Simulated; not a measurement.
# How long does CCSD(T) take for TiH2Cl4?

TiH2Cl4 has 7 atoms, and is taken here as neutral and with spin multiplicity 1. A run at the CCSD(T)/def2-TZVPP level (260 basis functions) took 3.9 min, on 8 threads of an Intel Xeon at 2.5 GHz. Every run below took under five minutes.

Neighbour distances: Ti–Cl 2.16 to 2.78 Å, Ti–H 1.73 to 2.25 Å, Cl–H 1.36 Å. The geometry comes from a search for a transition state. Single points, computed with an electronic-structure code. Hardware for each run: 8 threads of an Intel Xeon at 2.5 GHz.

| Method | Basis | Energy (hartree) | Correlation energy (hartree) | HOMO–LUMO gap (eV) | Wall time | Notes |
| --- | --- | --- | --- | --- | --- | --- |
| BLYP-D4 | def2-TZVPP (260 functions) | −2691.76367 | – | – | 4.1 s |  |
| PBE-D4 | def2-TZVPP (260 functions) | −2690.76719 | – | – | 3.8 s |  |
| B97M-V | def2-TZVPP (260 functions) | −2691.03618 | – | – | 12 s |  |
| r²SCAN-D4 | def2-TZVPP (260 functions) | −2691.58282 | – | – | 6.5 s |  |
| HF | STO-3G (56 functions) | −2659.55246 | – | – | 0.71 s |  |
| B3LYP-D4 | def2-TZVPP (260 functions) | −2691.80637 | – | – | 7.0 s |  |
| PBE0-D4 | def2-TZVPP (260 functions) | −2690.90909 | – | 5.34 | 7.5 s |  |
| ωB97M-V | def2-TZVPP (260 functions) | −2691.54505 | – | – | 15 s |  |
| B2PLYP | def2-TZVPP (260 functions) | −2691.03132 | – | – | 12 s | 25 frozen orbitals |
| MP2 | def2-QZVPP (433 functions) | −2689.18811 | −1.35342 | – | 34 s | 25 frozen orbitals |
| RPA@PBE | def2-TZVPP (260 functions) | −2689.64041 | −1.99217 | – | 9.6 s | 25 frozen orbitals |
| CCSD(T) | def2-TZVPP (260 functions) | −2689.12819 | −1.36020 | – | 3.9 min | 25 frozen orbitals |

With matching settings and hardware, B2PLYP/def2-TZVPP took about 3.0 times as long as PBE-D4/def2-TZVPP, RPA@PBE/def2-TZVPP about 2.5 times and CCSD(T)/def2-TZVPP about 62 times. No ratio to PBE-D4/def2-TZVPP is drawn for MP2/def2-QZVPP, since the runs differ in settings.

The CCSD(T)/def2-TZVPP run was launched with `dft run in.yaml --threads 8 --pin off --events-out ev --progress --plain --max-ram 19148MiB`.

Each time is the wall time of a single run on a host shared with other jobs, which makes it rough. The times of the program are those of a development build of December 2026. Unless noted, its times include a search for a lower state from other starts. The results hold for the settings shown, and need not be converged.
